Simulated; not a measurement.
# The cost of calculations on Au16N

The system is a supercell of composition Au16N. A run at the r²SCAN level (17 atoms, 3×3×3 k mesh) needed 13 s, on one NVIDIA H100 GPU and 2 threads of an AMD EPYC 7R13 (Zen 3).

Cell: 17 atoms, edges of 7.203 Å, angles of 109.5°, 16.92 Å³ per atom. Single points with forces, run with an electronic-structure code. Settings: no spin polarisation. Each one ran with one NVIDIA H100 GPU and 2 threads of an AMD EPYC 7R13 (Zen 3).
- PBE (plane waves to 420 eV with PAW (an earlier set); 6×6×6 mesh): 17 s; no gap, largest force 0.004 eV/Å
- r²SCAN (plane waves to 500 eV with PAW (an earlier set); 3×3×3 mesh): 13 s; no gap, largest force 0.098 eV/Å

No cost ratio is given, since the runs differ in settings.

Times are wall-clock times, each measured once on a shared host, where other jobs can slow it. Other jobs may have used the GPU too. The program was a development build of December 2026, and later builds may differ in speed. Results belong to these settings; their convergence is not shown here.
